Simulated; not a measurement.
# How long does CCSD(T) take for Be3O4?

Be3O4 has 7 atoms, and is taken here with a charge of −1 and with spin multiplicity 2. A run at the CCSD(T)/def2-SVPD level (128 basis functions) needed 1.9 min, on 4 threads of an Arm Neoverse V2, building on an earlier run. Every run below took under five minutes.

Neighbour distances: O–O 1.63 Å, Be–O 1.39 to 1.57 Å. Single points, computed with an electronic-structure code. Settings: unrestricted; no search from other starts; started from an earlier run. Hardware for each run: 4 threads of an Arm Neoverse V2.

| Method | Basis | Energy (hartree) | Correlation energy (hartree) | Wall time | Notes |
| --- | --- | --- | --- | --- | --- |
| PBE-D4 | def2-TZVPD (226 functions) | −345.06847 | – | 4.6 s | also forces |
| r²SCAN-D4 | def2-TZVPD (226 functions) | −345.28593 | – | 17 s |  |
| B3LYP-D4 | def2-TZVPD (226 functions) | −345.49173 | – | 9.5 s |  |
| HSE06-D4 | def2-TZVPD (226 functions) | −345.03207 | – | 6.0 s |  |
| PBE0-D4 | def2-TZVPD (226 functions) | −345.04907 | – | 6.0 s |  |
| CCSD(T) | def2-SVPD (128 functions) | −344.16545 | −0.92628 | 1.9 min | 4 frozen orbitals |

No ratio to PBE-D4/def2-TZVPD is drawn for the higher levels, since the runs differ in settings. ⟨S²⟩ of the unrestricted determinant reaches 1.12, against 0.75 for a pure spin state.

The CCSD(T)/def2-SVPD run was launched with `dft run in.yaml --threads 4 --pin off --events-out ev --progress --plain --max-ram 4787MiB`.

Each time is the wall time of a single run on a shared host, where other jobs can slow it. The program was a development build of December 2026, and later builds may differ in speed. The results hold for the settings shown, and need not be converged.
